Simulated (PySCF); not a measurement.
# How long does B97-2 take for BN2H5Cl?

BN2H5Cl (SMILES NBN.[Cl-]) has 9 atoms, and is taken here with a charge of −1 and with spin multiplicity 1. A run at the B97-2/ma-def2-TZVP level (176 basis functions) finished in 4.4 s in PySCF, on 1 thread of an Arm Neoverse V1. Every run below took under ten seconds.

Neighbour distances: B–N 1.41 Å, N–H 1.01 to 1.03 Å, B–H 1.22 Å. No bond of normal length joins BN2H5 and Cl, which come within 2.41 Å. Single points, computed with PySCF 2.14.0 (with in-house routines). Settings: density fitting. Each run used 1 thread of an Arm Neoverse V1.

| Method | Basis | Energy (hartree) | HOMO–LUMO gap (eV) | Wall time |
| --- | --- | --- | --- | --- |
| OPBE | pcseg-1 (85 functions) | −597.58425 | 4.95 | 3.5 s |
| B97-2 | ma-def2-TZVP (176 functions) | −597.79035 | 4.32 | 4.4 s |
| ωB97X-D3(BJ) | ma-def2-TZVP (176 functions) | −597.87435 | 7.69 | 5.0 s |

No ratio to OPBE/pcseg-1 is drawn for B97-2/ma-def2-TZVP or ωB97X-D3(BJ)/ma-def2-TZVP, since the runs differ in settings.

Each time is the wall time of a single run on a host shared with other jobs, which makes it rough. The results hold for the settings shown, and need not be converged.
